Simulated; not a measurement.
# How long does CCSD(T) take for NiN2H6Cl2?

NiN2H6Cl2 has 11 atoms, and is taken here as neutral and with spin multiplicity 1. A run at the CCSD(T)/def2-SVP level (125 basis functions) needed 22 s, on 4 threads of an Intel Xeon Platinum 8259CL (Cascade Lake), building on an earlier run.

Neighbour distances: Ni–Cl 2.19 Å, Ni–N 1.90 Å, N–H 1.03 Å. Single points, computed with an electronic-structure code. Settings: no search from other starts; started from an earlier run. Each one ran with 4 threads of an Intel Xeon Platinum 8259CL (Cascade Lake).

| Method | Basis | Energy (hartree) | Correlation energy (hartree) | HOMO–LUMO gap (eV) | Dipole (D) | Wall time | Notes |
| --- | --- | --- | --- | --- | --- | --- | --- |
| PBE-D4 | def2-TZVP (217 functions) | −2541.36570 | – | 1.37 | 0.02 | 3.5 s | also forces |
| revPBE-D4 | def2-TZVP (217 functions) | −2541.82746 | – | 1.38 | – | 3.0 s |  |
| r²SCAN-D4 | def2-TZVP (217 functions) | −2541.97179 | – | 1.84 | 0.02 | 6.0 s | also forces |
| HF | STO-3G (52 functions) | −2510.20806 | – | 8.02 | – | 0.50 s |  |
| BHLYP-D4 | def2-TZVP (217 functions) | −2541.96035 | – | 8.56 | – | 7.5 s |  |
| PBE0-D4 | def2-TZVP (217 functions) | −2541.42525 | – | 4.96 | – | 6.0 s |  |
| r²SCAN0-D4 | def2-TZVP (217 functions) | −2541.88211 | – | 5.38 | – | 8.5 s |  |
| B2PLYP | def2-TZVP (217 functions) | −2541.51205 | – | – | – | 11 s | 17 frozen orbitals |
| MP2 | def2-TZVP (217 functions) | −2539.87675 | −1.44998 | – | – | 9.0 s | 17 frozen orbitals |
| RPA@PBE | def2-TZVP (217 functions) | −2540.50589 | −2.25241 | – | – | 6.0 s | 17 frozen orbitals |
| CCSD(T) | def2-SVP (125 functions) | −2538.88601 | −1.10654 | – | – | 22 s | 17 frozen orbitals |

No ratio to PBE-D4/def2-TZVP is drawn for the higher levels, because of different settings or a start from an earlier run.

The CCSD(T)/def2-SVP run was launched with `dft run in.yaml --threads 4 --pin off --events-out ev --progress --plain --max-ram 8704MiB`.

Times are wall-clock times, each measured once on a host shared with other jobs, which makes it rough. The times of the program are those of a development build of December 2026. Results belong to these settings; their convergence is not shown here.
